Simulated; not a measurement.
# B2NHF2: results and run times by method

B2NHF2 (SMILES FB1NB1F) has 6 atoms, and is taken here as neutral and with spin multiplicity 1. A run at the r²SCAN-D4/def2-SVP level (75 basis functions) needed 1.1 s, on 2 threads of an Arm Neoverse V1. Every run below took under ten seconds.

Neighbour distances: B–F 1.32 Å, B–N 1.41 Å, B–B 1.55 Å, N–H 1.01 Å. Single points, computed with an electronic-structure code. Each run used 2 threads of an Arm Neoverse V1.

| Method | Basis | Energy (hartree) | Wall time | Notes |
| --- | --- | --- | --- | --- |
| r²SCAN-D4 | def2-SVP (75 functions) | −304.48052 | 1.1 s | no search from other starts |
| HF | STO-3G (26 functions) | −299.25939 | 0.10 s |  |

No cost ratio is given, since the runs differ in settings.

The r²SCAN-D4/def2-SVP run was launched with `dft run input.yaml --threads 2 --pin off --max-ram 4350MiB --events-out events.jsonl --progress --plain --runs-dir runs`.

Each time is the wall time of a single run on a host shared with other jobs, which makes it rough. The times of the program are those of a development build of December 2026. Unless noted, its times include a search for a lower state from other starts. Results belong to these settings; their convergence is not shown here.
